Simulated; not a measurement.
# CH5FGeO2: results and run times by method

CH5FGeO2 (SMILES CO.[H][O+]=[Ge-][F]) has 10 atoms, and is taken here as neutral and with spin multiplicity 1. A run at the r²SCAN-D4/def2-SVP level (113 basis functions) took 7.9 s, on 2 threads of an Intel Xeon at 2.5 GHz (Skylake/Cascade Lake). Every run below took under ten seconds.

Neighbour distances include: Ge–F 1.90 Å, Ge–O 1.78 Å, C–O 1.41 Å, O–H 0.96 to 0.97 Å. No bond of normal length joins CH4O and GeHOF, which come within 2.27 Å. Single points, run with an electronic-structure code. Hardware for each run: 2 threads of an Intel Xeon at 2.5 GHz (Skylake/Cascade Lake).
- r²SCAN-D4 (def2-SVP, 113 functions; no search from other starts): 7.9 s; energy −2367.83079 hartree
- HF (STO-3G, 43 functions): 1.6 s; energy −2337.75242 hartree

No ratio is drawn from the two times, since the runs differ in settings.

The r²SCAN-D4/def2-SVP run was launched with `dft run input.yaml --threads 2 --pin off --max-ram 4350MiB --events-out events.jsonl --progress --plain --runs-dir runs`.

Times are wall-clock times, each measured once on a host shared with other jobs, which makes it rough. The program was a development build of December 2026, and later builds may differ in speed. Unless noted, its times include a search for a lower state from other starts. The results hold for the settings shown, and need not be converged.
